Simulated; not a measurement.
# SiSeO at 3 levels of theory: results, times and hardware

SiSeO (SMILES O=[Si]=[Se]) has 3 atoms, and is taken here as neutral and with spin multiplicity 1. A run at the CCSD(T)/def2-TZVPP level (121 basis functions) needed 4.5 s, on 1 thread of an Intel Xeon 6975P-C (Granite Rapids).

Neighbour distances: Si–Se 2.05 Å, Si–O 1.52 Å. Single points, run with an electronic-structure code. Each run used 1 thread of an Intel Xeon 6975P-C (Granite Rapids).

| Method | Basis | Energy (hartree) | Correlation energy (hartree) | HOMO–LUMO gap (eV) | Dipole (D) | Wall time | Notes |
| --- | --- | --- | --- | --- | --- | --- | --- |
| PBE0 | def2-TZVPD (140 functions) | −2765.86038 | – | 5.39 | 2.06 | 2.6 s | also forces |
| CCSD(T) | def2-TZVPP (121 functions) | −2764.34026 | −0.63399 | – | – | 4.5 s | 15 frozen orbitals |

No ratio is drawn from the two times, since the runs differ in settings.

Another geometry was used too. Neighbour distances: Si–Se 2.08 Å, Si–O 1.50 Å. Single point, run with an electronic-structure code. Settings: def2-SVP (64 functions); no search from other starts. r²SCAN-D4 took 0.70 s on 1 thread of an Intel Xeon 6975P-C (Granite Rapids). Result: energy −2765.78558 hartree.

The CCSD(T)/def2-TZVPP run was launched with `dft run input.yaml --threads 1 --pin off --max-ram 2610MiB --events-out events.jsonl --progress --plain --runs-dir runs`.

Times are wall-clock times, each measured once on a shared host, where other jobs can slow it. The program was a development build of December 2026, and later builds may differ in speed. Unless noted, its times include a search for a lower state from other starts. The results hold for the settings shown, and need not be converged.
